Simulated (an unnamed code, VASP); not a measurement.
# Ga12As6P6: results and run times by method

The system is an interface cell of composition Ga12As6P6. A run at the HSE06 level (24 atoms, 6×4×1 k mesh) finished in 6.8 min in the unnamed code, on 6 threads of an Arm Neoverse V2.

Cell: 24 atoms, edges of 3.990, 6.570 and 20.166 Å, angles of 90°. Single points with fields on a grid, run with the unnamed code. Settings: no spin polarisation. Each run used 6 threads of an Arm Neoverse V2.

| Method | Basis | k mesh | Gap (eV) | Largest force (eV/Å) | Wall time | Notes |
| --- | --- | --- | --- | --- | --- | --- |
| r²SCAN | PAW (an earlier set), 500 eV | 6×4×2 | 1.28 | 0.039 | 96 s | also forces |
| HSE06 | PAW (an earlier set), 420 eV | 6×4×1 | 1.66 | – | 6.8 min |  |

No ratio is drawn from the two times, since the runs differ in settings.

Another structure of this composition: 24 atoms, edges of 3.950, 6.504 and 20.020 Å, angles of 90°. Single point with forces and stress, run with VASP 6.6.1. Settings: plane waves to 400 eV with PAW (As, Ga_d, P); a 6×4×2 k mesh; no spin polarisation; LDA, with 1 MPI rank on an AMD EPYC (Zen 5). Result: gap 0.82 eV, largest force 0.016 eV/Å.

The HSE06 run was launched with `dft run input.yaml --threads 6 --pin off --max-ram 17408MiB --backend cpu --events-out ev --progress --plain --runs-dir out`.

Each time is the wall time of a single run on a shared host, where other jobs can slow it. The unnamed code was a development build of December 2026, and later builds may differ in speed. Gaps lie between the cell's highest filled and lowest empty level on the k mesh. The results hold for the settings shown, and need not be converged.
